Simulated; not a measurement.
# InSi2HCl2: results and run times by method

InSi2HCl2 (SMILES Cl[SiH]=[Si](Cl)[In]) has 6 atoms, and is taken here as neutral and with spin multiplicity 1. A run at the CCSD(T)/def2-SVP level (103 basis functions) finished in 35 s, on 1 thread of an AMD EPYC (Zen 3).

Neighbour distances: In–Si 2.89 Å, Si–Cl 2.12 to 2.13 Å, Si–Si 2.22 Å, Si–H 1.50 Å. Single points, computed with an electronic-structure code. Settings: core potential. Hardware for each run: 1 thread of an AMD EPYC (Zen 3).

| Method | Basis | Energy (hartree) | Correlation energy (hartree) | Wall time | Notes |
| --- | --- | --- | --- | --- | --- |
| MP2 | def2-TZVPP (232 functions) | −1687.63935 | −0.87853 | 45 s | 24 frozen orbitals |
| CCSD(T) | def2-SVP (103 functions) | −1686.82569 | −0.58991 | 35 s | 24 frozen orbitals |

No cost ratio is given, since the runs differ in settings.

The CCSD(T)/def2-SVP run was launched with `dft run input.yaml --threads 1 --pin off --max-ram 2610MiB --events-out events.jsonl --progress --plain --runs-dir runs`.

Each time is the wall time of a single run on a shared host, where other jobs can slow it. The times of the program are those of a development build of December 2026. Unless noted, its times include a search for a lower state from other starts. The results hold for the settings shown, and need not be converged.
